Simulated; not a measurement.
# What HF and r²SCAN cost for CH6FInOSi

CH6FInOSi has 11 atoms, and is taken here as neutral and with spin multiplicity 1. A run at the r²SCAN-D4/def2-SVP level (116 basis functions) needed 1.2 s, on 2 threads of an Intel Xeon 6975P-C (Granite Rapids). Every run below took under ten seconds.

Neighbour distances include: In–Si 3.16 Å, In–O 2.23 Å, Si–F 1.70 Å, Si–O 1.56 Å. No bond of normal length joins CH4 and InSiH2OF, which come within 2.70 Å. Single points, computed with an electronic-structure code. Each run used 2 threads of an Intel Xeon 6975P-C (Granite Rapids).
- r²SCAN-D4 (def2-SVP, 116 functions; no search from other starts; core potential): 1.2 s; energy −696.22431 hartree, HOMO–LUMO gap 4.58 eV
- HF (STO-3G, 57 functions): 0.40 s; energy −6181.25650 hartree

No cost ratio is given, since the runs differ in settings.

The r²SCAN-D4/def2-SVP run was launched with `dft run input.yaml --threads 2 --pin off --max-ram 4350MiB --events-out events.jsonl --progress --plain --runs-dir runs`.

Each time is the wall time of a single run on a shared host, where other jobs can slow it. The times of the program are those of a development build of December 2026. Unless noted, its times include a search for a lower state from other starts. The results hold for the settings shown, and need not be converged.
